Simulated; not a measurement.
How long does B3LYP take for Al11N11H28?

Al11N11H28 has 50 atoms, and is taken here with a charge of −1 and with spin multiplicity 2. A run at the B3LYP-D4/def2-TZVP level (916 basis functions) needed 23 s, on one NVIDIA H100 GPU and 2 threads of an AMD EPYC 7R13 (Zen 3), building on an earlier run. Every run below took under a minute.

Neighbour distances: Al–Al 2.99 Å, Al–N 1.88 to 1.99 Å, Al–H 1.60 to 1.63 Å, N–H 1.03 to 1.04 Å. Single points, computed with an electronic-structure code. Settings: no search from other starts; density fitting. Each one ran with one NVIDIA H100 GPU and 2 threads of an AMD EPYC 7R13 (Zen 3).

Method    Basis                       Energy (hartree)  Wall time  Notes
PBE-D4    def2-TZVP (916 functions)   −3285.12573       22 s       unrestricted; started from an earlier run
B97M-V    def2-mTZVP (535 functions)  −3286.55905       30 s       restricted open-shell
B3LYP-D4  def2-TZVP (916 functions)   −3287.72642       23 s       unrestricted; started from an earlier run
PBE0-D4   def2-TZVP (916 functions)   −3285.43592       37 s       unrestricted

No ratio to PBE-D4/def2-TZVP is drawn for B97M-V/def2-mTZVP, B3LYP-D4/def2-TZVP or PBE0-D4/def2-TZVP, because of different settings or a start from an earlier run. The highest filled level lies above zero in at least one run, where the extra charge is then held only by the finite basis.

The B3LYP-D4/def2-TZVP run was launched with:
    dft run in.yaml --threads 2 --pin off --events-out ev --progress --plain --max-ram 32768MiB --backend cuda --devices 0, --max-vram 18GiB

Each time is the wall time of a single run on a shared host, where other jobs can slow it. Other jobs may have used the GPU too. The program was a development build of December 2026, and later builds may differ in speed. The results hold for the settings shown, and need not be converged.
